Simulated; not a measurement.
# C2H6Ga at 2 levels of theory: results, times and hardware

C2H6Ga has 9 atoms, and is taken here as neutral and with spin multiplicity 2. A run at the r²SCAN-D4/def2-SVP level (90 basis functions) needed 2.9 s, on 2 threads of an Arm Neoverse V1. Every run below took under ten seconds.

Neighbour distances: Ga–C 2.33 Å, C–C 1.44 Å, C–H 1.08 to 1.09 Å. No bond of normal length joins C2H4Ga, H and H, which come within 0.82 Å. Single points, computed with an electronic-structure code. Settings: unrestricted. Hardware for each run: 2 threads of an Arm Neoverse V1.

| Method | Basis | Energy (hartree) | Wall time | Notes |
| --- | --- | --- | --- | --- |
| r²SCAN-D4 | def2-SVP (90 functions) | −2004.20535 | 2.9 s | no search from other starts |
| HF | STO-3G (34 functions) | −1979.13759 | 2.7 s |  |

No ratio is drawn from the two times, since the runs differ in settings. ⟨S²⟩ of the unrestricted determinant reaches 1.03, against 0.75 for a pure spin state.

The r²SCAN-D4/def2-SVP run was launched with `dft run input.yaml --threads 2 --pin off --max-ram 4350MiB --events-out events.jsonl --progress --plain --runs-dir runs`.

Each time is the wall time of a single run on a host shared with other jobs, which makes it rough. The times of the program are those of a development build of December 2026. Unless noted, its times include a search for a lower state from other starts. Results belong to these settings; their convergence is not shown here.
